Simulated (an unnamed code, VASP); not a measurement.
# The cost of calculations on WBiO4

The system is a crystal of composition WBiO4. A run at the r²SCAN level (12 atoms, 6×6×6 k mesh) finished in 33 min in VASP, with 1 MPI rank on an AMD EPYC (Zen 5).

Cell: 12 atoms, space group I4_1/a, edges of 5.541, 5.541 and 7.253 Å, angles of 67.5°, 67.5° and 90°, 15.62 Å³ per atom. Single point with forces and stress, run with VASP 6.6.1. Settings: plane waves to 660 eV with PAW (Bi_d, O, W_sv); a 6×6×6 k mesh; no spin polarisation. r²SCAN took 33 min with 1 MPI rank on an AMD EPYC (Zen 5). Result: no gap, pressure −6.2 GPa, largest force 0.241 eV/Å.

The time of r²SCAN includes a first step with PBE, which took 8.4 min.

Another cell: 12 atoms, space group I4_1/a, edges of 6.908 Å, angles of 133.9°, 133.9° and 67.2°, 14.01 Å³ per atom. Single point with forces, stress and populations, computed with the unnamed code. Settings: plane waves to 420 eV with PAW; a 6×6×6 k mesh; spin-polarised; PBE+U (U = 6.2 eV on W). Result: gap 0.84 eV, pressure −3.2 GPa, largest force 0.782 eV/Å, net moment 2.00 μB.

The forces show that the atoms are well away from equilibrium.

Each step of the r²SCAN run was launched with `mpirun -np 1 vasp_std > vasp.out`.

Times are wall-clock times, each measured once on a shared host, where other jobs can slow it. Gaps are read on the k mesh, which can miss the band edges. Some runs may not have reached the lowest state. Results belong to these settings; their convergence is not shown here.
